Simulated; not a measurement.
What r²SCAN and CCSD(T) cost for C4H2ClN3

C4H2ClN3 (SMILES N#Cc1c[nH]nc1Cl) has 10 atoms, and is taken here as neutral and with spin multiplicity 1. A run at the CCSD(T)/def2-SVP level (126 basis functions) needed 40 s, on 2 threads of an Arm Neoverse V1.

Neighbour distances include: C–Cl 1.72 Å, N–N 1.34 Å, C–N 1.16 to 1.35 Å, C–C 1.39 to 1.43 Å. Single points, computed with an electronic-structure code. Each one ran with 2 threads of an Arm Neoverse V1.

Method   Basis                       Energy (hartree)  Correlation energy (hartree)  HOMO–LUMO gap (eV)  Dipole (D)  Wall time  Notes
PBE0     def2-SVPD (183 functions)   −777.17602        –                             6.80                5.56        9.6 s      also forces
MP2      def2-TZVPP (287 functions)  −776.95681        −1.38938                      –                   –           18 s       12 frozen orbitals
CCSD(T)  def2-SVP (126 functions)    −776.24430        −1.19708                      –                   –           40 s       12 frozen orbitals

No ratio to PBE0/def2-SVPD is drawn for MP2/def2-TZVPP or CCSD(T)/def2-SVP, since the runs differ in settings.

Another geometry was used too. Neighbour distances include: C–Cl 1.69 Å, N–N 1.33 Å, C–N 1.15 to 1.34 Å, C–C 1.39 to 1.42 Å. Single point, computed with an electronic-structure code. Settings: def2-SVP (126 functions); no search from other starts. r²SCAN-D4 took 2.5 s on 2 threads of an Intel Xeon at 2.7 GHz. Result: energy −777.45991 hartree.

The CCSD(T)/def2-SVP run was launched with:
    dft run input.yaml --threads 2 --pin off --max-ram 5220MiB --events-out events.jsonl --progress --plain --runs-dir runs

Each time is the wall time of a single run on a host shared with other jobs, which makes it rough. The program was a development build of December 2026, and later builds may differ in speed. Unless noted, its times include a search for a lower state from other starts. The results hold for the settings shown, and need not be converged.
